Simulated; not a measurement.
# GaH2SO at 2 levels of theory: results, times and hardware

GaH2SO has 5 atoms, and is taken here with a charge of +1 and with spin multiplicity 3, which need not be its ground state. A run at the r²SCAN-D4/def2-SVP level (74 basis functions) needed 2.8 s, on 1 thread of an Intel Xeon Platinum 8375C (Ice Lake). Every run below took under ten seconds.

Neighbour distances: Ga–O 1.96 Å, S–H 1.35 Å, O–H 0.96 Å. No bond of normal length joins GaHO and HS, which come within 2.26 Å. Single points, run with an electronic-structure code. Settings: unrestricted. Each run used 1 thread of an Intel Xeon Platinum 8375C (Ice Lake).
- r²SCAN-D4 (def2-SVP, 74 functions; no search from other starts): 2.8 s; energy −2398.64682 hartree
- HF (STO-3G, 34 functions): 8.1 s; energy −2368.90347 hartree

No cost ratio is given, since the runs differ in settings. ⟨S²⟩ of the unrestricted determinant reaches 2.97, against 2.00 for a pure spin state.

The r²SCAN-D4/def2-SVP run was launched with `dft run input.yaml --threads 1 --pin off --max-ram 2610MiB --events-out events.jsonl --progress --plain --runs-dir runs`.

Times are wall-clock times, each measured once on a host shared with other jobs, which makes it rough. The program was a development build of December 2026, and later builds may differ in speed. Unless noted, its times include a search for a lower state from other starts. Results belong to these settings; their convergence is not shown here.
